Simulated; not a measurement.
# CH2F2Ge: results and run times by method

CH2F2Ge has 6 atoms, and is taken here with a charge of +1 and with spin multiplicity 2. A run at the r²SCAN-D4/def2-SVP level (84 basis functions) needed 6.6 s, on 1 thread of an Arm Neoverse N1.

Neighbour distances: Ge–F 1.73 Å, C–F 1.37 Å, C–H 1.08 Å. No bond of normal length joins CH2F and GeF, which come within 2.32 Å. Single points, run with an electronic-structure code. Settings: unrestricted. Each one ran with 1 thread of an Arm Neoverse N1.

| Method | Basis | Energy (hartree) | Wall time | Notes |
| --- | --- | --- | --- | --- |
| r²SCAN-D4 | def2-SVP (84 functions) | −2315.09798 | 6.6 s | no search from other starts |
| HF | STO-3G (35 functions) | −2286.14658 | 0.99 s |  |

No cost ratio is given, since the runs differ in settings.

The r²SCAN-D4/def2-SVP run was launched with `dft run input.yaml --threads 1 --pin off --max-ram 2610MiB --events-out events.jsonl --progress --plain --runs-dir runs`.

Times are wall-clock times, each measured once on a host shared with other jobs, which makes it rough. The program was a development build of December 2026, and later builds may differ in speed. Unless noted, its times include a search for a lower state from other starts. Results belong to these settings; their convergence is not shown here.
